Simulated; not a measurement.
# SnNH2Te at 6 levels of theory: results, times and hardware

SnNH2Te (SMILES [NH]1[SnH+][Te]1) has 5 atoms, and is taken here with a charge of +1 and with spin multiplicity 1. A run at the CCSD(T)/def2-TZVPP level (159 basis functions) took 1.7 min, on 2 threads of an Arm Neoverse V2. Every run below took under five minutes.

Neighbour distances include: Sn–Te 3.35 Å, N–Te 1.90 Å, Sn–N 2.20 Å, Sn–H 1.77 Å. Single points, computed with an electronic-structure code. Settings: def2-TZVPP (159 functions); core potential. Hardware for each run: 2 threads of an Arm Neoverse V2.
- PBE-D4: 3.2 s; energy −537.93905 hartree
- r²SCAN-D4: 7.0 s; energy −538.14979 hartree
- B3LYP-D4: 3.2 s; energy −538.17054 hartree
- PBE0-D4: 3.1 s; energy −537.94776 hartree, HOMO–LUMO gap 2.23 eV
- ωB97M-V: 14 s; energy −537.89436 hartree
- CCSD(T) (9 frozen orbitals): 1.7 min; energy −536.67001 hartree, correlation energy −0.98264 hartree

On like hardware and at like settings, r²SCAN-D4 took about 2.2 times as long as PBE-D4, ωB97M-V about 4.2 times and CCSD(T) about 31 times.

The CCSD(T) run was launched with `dft run in.yaml --threads 2 --pin off --events-out ev --progress --plain --max-ram 4352MiB`.

Times are wall-clock times, each measured once on a shared host, where other jobs can slow it. The times of the program are those of a development build of December 2026. Unless noted, its times include a search for a lower state from other starts. Results belong to these settings; their convergence is not shown here.
